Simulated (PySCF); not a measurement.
# The cost of calculations on C8H9N

C8H9N (SMILES [H]N=CC1C2C(C)C12C#C) has 18 atoms, and is taken here as neutral and with spin multiplicity 1. An NMR calculation at the PBE0/pcSseg-1 level (198 basis functions) finished in 60 s in PySCF, on 1 thread of an AMD EPYC.

Neighbour distances: C–N 1.27 Å, C–C 1.21 to 1.51 Å, N–H 1.02 Å, C–H 1.07 to 1.11 Å. TDDFT calculation with polarisability, run with PySCF 2.14.0 (with in-house routines). Settings: def2-SVPD (252 functions); density fitting; continuum solvent, dichloromethane. CAM-B3LYP (6 singlets) took 1.9 min on 1 thread of an AMD EPYC. Result: lowest singlet excitation 5.41 eV, HOMO–LUMO gap 8.65 eV.

The geometry is the same as above. NMR calculation, run with PySCF 2.14.0 (with in-house routines). Settings: pcSseg-1 (198 functions); density fitting; continuum solvent, water. PBE0 took 60 s on 1 thread of an AMD EPYC. Result: mean C shielding 123.5 ppm, mean H shielding 27.95 ppm, HOMO–LUMO gap 6.32 eV.

Times are wall-clock times, each measured once on a shared host, where other jobs can slow it. Results belong to these settings; their convergence is not shown here.
